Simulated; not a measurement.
# Timings for CBP: PBE, CCSD(T) and more

CBP has 3 atoms, and is taken here as neutral and with spin multiplicity 1. A run at the CCSD(T)/def2-QZVPP level (184 basis functions) needed 21 s, on 1 thread of an Arm Neoverse V2. Every run below took under a minute.

Neighbour distances: C–P 1.69 Å, B–P 1.78 Å, B–C 1.40 Å. Single points, run with an electronic-structure code. Settings: def2-QZVPP (184 functions). Each one ran with 1 thread of an Arm Neoverse V2.

| Method | Energy (hartree) | Correlation energy (hartree) | Wall time | Notes |
| --- | --- | --- | --- | --- |
| BLYP | −404.15064 | – | 19 s | unrestricted |
| PBE | −403.92085 | – | 17 s | unrestricted |
| B97M-V | −404.08909 | – | 45 s | unrestricted |
| r²SCAN | −404.09841 | – | 28 s | unrestricted |
| HF | −403.16050 | – | 15 s | unrestricted |
| B3LYP | −404.18196 | – | 18 s | unrestricted |
| PBE0 | −403.94765 | – | 16 s | unrestricted |
| ωB97M-V | −404.11950 | – | 55 s | unrestricted |
| B2PLYP | −403.98599 | – | 24 s | 7 frozen orbitals; unrestricted |
| CCSD(T) | −403.56657 | −0.44128 | 21 s | 7 frozen orbitals |

No ratio to PBE is drawn for the higher levels, because of different settings or searches for a lower state. ⟨S²⟩ of the unrestricted determinant reaches 0.98, against 0.00 for a pure spin state.

The CCSD(T) run was launched with `dft run in.yaml --threads 1 --pin off --events-out ev --progress --plain --max-ram 2393MiB`.

Times are wall-clock times, each measured once on a host shared with other jobs, which makes it rough. The times of the program are those of a development build of December 2026. Unless noted, its times include a search for a lower state from other starts. The results hold for the settings shown, and need not be converged.
